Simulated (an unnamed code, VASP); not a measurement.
What r²SCAN cost for MgZn3S4

The system is a crystal of composition MgZn3S4. A relaxation of cell and atoms at the r²SCAN+rVV10 level (8 atoms, 6×6×4 k mesh) took 2.0 min in the unnamed code, on 4 threads of an Arm Neoverse V1.

Starting cell: 8 atoms, space group Cm, edges of 7.357, 7.357 and 6.650 Å, angles of 116.8°, 116.8° and 30.2°, 20.03 Å³ per atom. Relaxation of cell and atoms, run with the unnamed code. Further output: fields on a grid. Settings: plane waves to 500 eV with PAW; a 6×6×4 k mesh; no spin polarisation. r²SCAN+rVV10 took 2.0 min on 4 threads of an Arm Neoverse V1. Result: relaxed volume 20.13 Å³/atom, gap 2.94 eV.

The cell is the same as at the start above. Single point with forces and stress, computed with VASP 6.6.1. Settings: plane waves to 600 eV with PAW (Mg, S, Zn); a 6×6×4 k mesh; no spin polarisation; PBEsol. Result: gap 2.30 eV, pressure 0.1 GPa, largest force 0.020 eV/Å.

The r²SCAN+rVV10 run was launched with:
    dft run input.yaml --threads 4 --pin off --max-ram 4608MiB --backend cpu --events-out ev --progress --plain --runs-dir out

Each time is the wall time of a single run on a shared host, where other jobs can slow it. The unnamed code was a development build of December 2026, and later builds may differ in speed. Gaps are read on the k mesh, which can miss the band edges. Results belong to these settings; their convergence is not shown here.
